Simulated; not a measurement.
# CH4ClFGe: results and run times by method

CH4ClFGe (SMILES F[CH](Cl)[GeH3]) has 8 atoms, and is taken here as neutral and with spin multiplicity 1. A run at the CCSD(T)/def2-TZVPP level (208 basis functions) finished in 23 s, on 4 threads of an AMD EPYC 9R45 (Zen 5). Every run below took under a minute.

Neighbour distances include: Ge–C 1.99 Å, C–Cl 1.78 Å, C–F 1.37 Å, Ge–H 1.53 to 1.54 Å. Single points, computed with an electronic-structure code. Each one ran with 4 threads of an AMD EPYC 9R45 (Zen 5).

| Method | Basis | Energy (hartree) | Correlation energy (hartree) | HOMO–LUMO gap (eV) | Dipole (D) | Wall time | Notes |
| --- | --- | --- | --- | --- | --- | --- | --- |
| BLYP-D4 | def2-TZVPP (208 functions) | −2677.64252 | – | 5.96 | – | 0.55 s |  |
| revPBE-D4 | def2-TZVPP (208 functions) | −2677.33625 | – | 6.02 | – | 0.55 s |  |
| B97M-V | def2-TZVPP (208 functions) | −2677.06701 | – | 6.62 | – | 2.0 s |  |
| r²SCAN-D4 | def2-TZVPP (208 functions) | −2677.50599 | – | 6.56 | 1.77 | 1.2 s | also forces |
| HSE06-D4 | def2-TZVPP (208 functions) | −2677.04258 | – | 7.53 | – | 0.95 s |  |
| PBE0-D4 | def2-TZVPP (208 functions) | −2677.05665 | – | 8.32 | – | 0.85 s |  |
| r²SCAN0-D4 | def2-TZVPP (208 functions) | −2677.46522 | – | 8.68 | – | 1.2 s |  |
| B2PLYP | def2-TZVPP (208 functions) | −2677.01814 | – | – | – | 1.4 s | 16 frozen orbitals |
| MP2 | def2-QZVPP (393 functions) | −2675.79973 | −1.19081 | – | – | 5.0 s | 16 frozen orbitals |
| RPA@PBE | def2-TZVPP (208 functions) | −2675.87416 | −1.39374 | – | – | 1.2 s | 16 frozen orbitals |
| CCSD(T) | def2-TZVPP (208 functions) | −2675.48740 | −0.93968 | – | – | 23 s | 16 frozen orbitals |

On like hardware and at like settings, B2PLYP/def2-TZVPP took about 0.70 times as long as B97M-V/def2-TZVPP, RPA@PBE/def2-TZVPP about 0.60 times and CCSD(T)/def2-TZVPP about 12 times. A ratio under one can come from fewer iterations or a quieter host. No ratio to B97M-V/def2-TZVPP is drawn for HSE06-D4/def2-TZVPP, PBE0-D4/def2-TZVPP or MP2/def2-QZVPP, because of different settings or a very short run.

The CCSD(T)/def2-TZVPP run was launched with `dft run in.yaml --threads 4 --pin off --events-out ev --progress --plain --max-ram 10444MiB`.

Times are wall-clock times, each measured once on a host shared with other jobs, which makes it rough. The times of the program are those of a development build of December 2026. Unless noted, its times include a search for a lower state from other starts. The results hold for the settings shown, and need not be converged.
